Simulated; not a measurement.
# Au2HgBr3 at 2 levels of theory: results, times and hardware

The system is a crystal of composition Au2HgBr3. A run at the r²SCAN level (6 atoms, 8×8×8 k mesh) needed 3.9 min, on 1 thread of an Arm Neoverse N1.

Cell: 6 atoms, space group Imm2, edges of 6.069 Å, angles of 115.3°, 96.2° and 117.7°, 27.55 Å³ per atom. Single points with forces and stress, run with an electronic-structure code. Settings: an 8×8×8 k mesh; no spin polarisation. Each run used 1 thread of an Arm Neoverse N1.

| Method | Basis | Gap (eV) | Pressure (GPa) | Largest force (eV/Å) | Wall time | Notes |
| --- | --- | --- | --- | --- | --- | --- |
| PBE | PAW, 420 eV | none | 0.0 | 0.009 | 10 min | also bands on a path, DOS, Bader charges, populations and fields on a grid |
| r²SCAN | PAW, 500 eV | none | −1.6 | 0.187 | 3.9 min |  |

No cost ratio is given, since the runs differ in settings.

The r²SCAN run was launched with `dft run input.yaml --threads 1 --pin off --max-ram 2560MiB --backend cpu --events-out ev --progress --plain --runs-dir out`.

Times are wall-clock times, each measured once on a host shared with other jobs, which makes it rough. The program was a development build of December 2026, and later builds may differ in speed. The results hold for the settings shown, and need not be converged.
